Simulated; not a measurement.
# The cost of calculations on C2HPSi

C2HPSi (SMILES [SiH]#CC#P) has 5 atoms, and is taken here as neutral and with spin multiplicity 1. A run at the r²SCAN-D4/def2-SVP level (69 basis functions) needed 0.87 s, on 1 thread of an Intel Xeon 6975P-C (Granite Rapids). Every run below took under ten seconds.

Neighbour distances: C–P 1.59 Å, Si–C 1.71 Å, C–C 1.32 Å, Si–H 1.44 Å. Single points, run with an electronic-structure code. Each run used 1 thread of an Intel Xeon 6975P-C (Granite Rapids).

| Method | Basis | Energy (hartree) | HOMO–LUMO gap (eV) | Wall time | Notes |
| --- | --- | --- | --- | --- | --- |
| r²SCAN-D4 | def2-SVP (69 functions) | −707.13221 | 1.81 | 0.87 s | no search from other starts |
| HF | STO-3G (29 functions) | −697.60573 | – | 0.28 s |  |

No cost ratio is given, since the runs differ in settings.

The r²SCAN-D4/def2-SVP run was launched with `dft run input.yaml --threads 1 --pin off --max-ram 2610MiB --events-out events.jsonl --progress --plain --runs-dir runs`.

Each time is the wall time of a single run on a shared host, where other jobs can slow it. The times of the program are those of a development build of December 2026. Unless noted, its times include a search for a lower state from other starts. The results hold for the settings shown, and need not be converged.
